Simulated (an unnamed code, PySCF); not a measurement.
# How long does CCSD(T) take for C4H5Cl3?

C4H5Cl3 (SMILES C=C(C)C(Cl)(Cl)Cl) has 12 atoms, and is taken here as neutral and with spin multiplicity 1. A run at the CCSD(T)/def2-SVP level (135 basis functions) needed 16 s in the unnamed code, on 4 threads of an Arm Neoverse V2.

Neighbour distances: C–Cl 1.77 to 1.79 Å, C–C 1.32 to 1.50 Å, C–H 1.07 to 1.09 Å. NMR calculations, computed with PySCF 2.14.0 (with in-house routines). Settings: Sadlej pVTZ (237 functions); density fitting. Each run used 1 thread of an Intel Xeon Platinum 8259CL (Cascade Lake).

| Method | Mean C shielding (ppm) | Mean H shielding (ppm) | HOMO–LUMO gap (eV) | Notes |
| --- | --- | --- | --- | --- |
| KT2 | 97.3 | 27.95 | 4.72 | continuum solvent, dimethylsulfoxide; also field gradients and a triplet excitation |
| PBE0 | 92.1 | 28.12 | 7.00 |  |

Another geometry was used too. Neighbour distances: C–Cl 1.79 to 1.81 Å, C–C 1.35 to 1.52 Å, C–H 1.10 to 1.11 Å. Single points, computed with the unnamed code. Each run used 4 threads of an Arm Neoverse V2.

| Method | Basis | Energy (hartree) | Correlation energy (hartree) | Wall time | Notes |
| --- | --- | --- | --- | --- | --- |
| MP2 | def2-TZVPP (320 functions) | −1534.16820 | −1.24322 | 8.1 s | 19 frozen orbitals |
| CCSD(T) | def2-SVP (135 functions) | −1533.33993 | −1.06085 | 16 s | 19 frozen orbitals |

No ratio is drawn from the two times, since the runs differ in settings.

Neighbour distances: C–Cl 1.77 to 1.79 Å, C–C 1.32 to 1.50 Å, C–H 1.07 to 1.09 Å. Single point, computed with the unnamed code. Settings: def2-SVP (135 functions); no search from other starts. r²SCAN-D4 took 1.8 s on 4 threads of an Arm Neoverse V2. Result: energy −1535.27643 hartree.

The CCSD(T)/def2-SVP run was launched with `dft run input.yaml --threads 4 --pin off --max-ram 7830MiB --events-out events.jsonl --progress --plain --runs-dir runs`.

Times are wall-clock times, each measured once on a shared host, where other jobs can slow it. The unnamed code was a development build of December 2026, and later builds may differ in speed. Unless noted, its times include a search for a lower state from other starts. The results hold for the settings shown, and need not be converged.
